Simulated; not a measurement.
# The cost of calculations on AlGeH3O

AlGeH3O has 6 atoms, and is taken here as neutral and with spin multiplicity 1. A run at the B3LYP-D4/def2-TZVPP level (163 basis functions) needed 2.0 s, on 2 threads of an Arm Neoverse V2. Every run below took under ten seconds.

Neighbour distances: Ge–O 1.80 Å, Al–O 1.66 Å, Ge–H 1.57 Å, Al–H 1.60 Å. Single points, computed with an electronic-structure code. Settings: def2-TZVPP (163 functions). Each one ran with 2 threads of an Arm Neoverse V2.
- PBE-D4: 2.9 s; energy −2395.94294 hartree
- r²SCAN-D4: 7.0 s; energy −2396.39394 hartree
- B3LYP-D4: 2.0 s; energy −2396.54696 hartree
- PBE0-D4: 2.0 s; energy −2396.00022 hartree, HOMO–LUMO gap 1.61 eV
- ωB97M-V: 7.0 s; energy −2396.28245 hartree

With matching settings and hardware, r²SCAN-D4 took about 2.5 times as long as PBE-D4, and ωB97M-V about 2.5 times.

The B3LYP-D4 run was launched with `dft run in.yaml --threads 2 --pin off --events-out ev --progress --plain --max-ram 4352MiB`.

Each time is the wall time of a single run on a host shared with other jobs, which makes it rough. The program was a development build of December 2026, and later builds may differ in speed. Unless noted, its times include a search for a lower state from other starts. Results belong to these settings; their convergence is not shown here.
